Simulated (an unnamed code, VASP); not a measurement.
# What PBE and r²SCAN cost for TlBi

The system is a crystal of composition TlBi. A run at the r²SCAN level (6 atoms, 6×6×7 k mesh) needed 23 min in VASP, with 1 MPI rank on an AMD EPYC (Zen 5).

Starting cell: 6 atoms, space group P6/mmm, edges of 6.702, 6.702 and 5.620 Å, angles of 90°, 90° and 120°, 36.44 Å³ per atom. Relaxation of cell and atoms, computed with the unnamed code. Settings: plane waves to 420 eV with PAW; a 6×6×8 k mesh; no spin polarisation; PBE. Result: relaxed volume 36.51 Å³/atom, no gap.

Another cell: 6 atoms, space group P6/mmm, edges of 6.260, 6.260 and 5.181 Å, angles of 90°, 90° and 60°, 29.30 Å³ per atom. Single point with forces, stress and fields on a grid, run with VASP 6.6.1. Settings: plane waves to 550 eV with PAW (Bi_d, Tl_d); a 6×6×7 k mesh; no spin polarisation. r²SCAN took 23 min with 1 MPI rank on an AMD EPYC (Zen 5). Result: no gap, pressure 10.4 GPa.

The time of r²SCAN includes a first step with PBE, which took 5.0 min.

Each step of the r²SCAN run was launched with `mpirun -np 1 vasp_std > vasp.out`.

Times are wall-clock times, each measured once on a host shared with other jobs, which makes it rough. The unnamed code was a development build of December 2026. Results belong to these settings; their convergence is not shown here.
